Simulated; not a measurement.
# Timings for BGeH4OBr: HF and r²SCAN

BGeH4OBr (SMILES O[BH][GeH2][Br]) has 8 atoms, and is taken here as neutral and with spin multiplicity 1. A run at the r²SCAN-D4/def2-SVP level (112 basis functions) took 3.3 s, on 2 threads of an Intel Xeon at 2.5 GHz (Skylake/Cascade Lake).

Neighbour distances include: Ge–Br 2.30 Å, B–Ge 2.04 Å, B–O 1.32 Å, Ge–H 1.52 Å. Single points, run with an electronic-structure code. Each run used 2 threads of an Intel Xeon at 2.5 GHz (Skylake/Cascade Lake).
- r²SCAN-D4 (def2-SVP, 112 functions; no search from other starts): 3.3 s; energy −4752.98929 hartree
- HF (STO-3G, 50 functions): 0.74 s; energy −4697.06565 hartree

No cost ratio is given, since the runs differ in settings.

The r²SCAN-D4/def2-SVP run was launched with `dft run input.yaml --threads 2 --pin off --max-ram 4350MiB --events-out events.jsonl --progress --plain --runs-dir runs`.

Each time is the wall time of a single run on a host shared with other jobs, which makes it rough. The times of the program are those of a development build of December 2026. Unless noted, its times include a search for a lower state from other starts. The results hold for the settings shown, and need not be converged.
